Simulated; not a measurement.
# What PBE and CCSDT(Q) cost for LiS

LiS has 2 atoms, and is taken here as neutral and with spin multiplicity 2. A run at the CCSDT(Q)/aug-cc-pVDZ level (50 basis functions) needed 74 s, on 1 thread of an Intel Xeon at 2.5 GHz. Every run below took under five minutes.

Neighbour distances: Li–S 2.27 Å. Single points, computed with an electronic-structure code. Settings: aug-cc-pVDZ (50 functions). Each one ran with 1 thread of an Intel Xeon at 2.5 GHz.

| Method | Energy (hartree) | Correlation energy (hartree) | Dipole (D) | Wall time | Notes |
| --- | --- | --- | --- | --- | --- |
| PBE | −405.50860 | – | – | 13 s | unrestricted |
| r²SCAN | −405.67503 | – | 7.45 | 23 s | unrestricted; also forces |
| HF | −405.00432 | – | – | 5.5 s | unrestricted |
| B3LYP | −405.73392 | – | – | 6.0 s | unrestricted |
| CAM-B3LYP | −405.70706 | – | – | 8.0 s | unrestricted |
| HSE06 | −405.54003 | – | – | 9.5 s | unrestricted |
| B2PLYP | −405.55914 | – | – | 8.6 s | 6 frozen orbitals; unrestricted |
| RPA@PBE | −405.21695 | −0.22073 | – | 17 s | 6 frozen orbitals; unrestricted |
| CCSD(T) | −405.15526 | −0.15094 | – | 14 s | no frozen orbitals; unrestricted |
| CCSDT | −405.14767 | −0.14729 | – | 32 s | 6 frozen orbitals; restricted open-shell |
| CCSDT(Q) | −405.14798 | −0.14365 | – | 74 s | 6 frozen orbitals; unrestricted |

No ratio to PBE is drawn for the higher levels, because of different settings or searches for a lower state. A busy host probably lengthened several of these runs.

The CCSDT(Q) run was launched with `dft run in.yaml --threads 1 --pin off --events-out ev --progress --plain --max-ram 2393MiB`.

Times are wall-clock times, each measured once on a shared host, where other jobs can slow it. The program was a development build of December 2026, and later builds may differ in speed. Unless noted, its times include a search for a lower state from other starts. The results hold for the settings shown, and need not be converged.
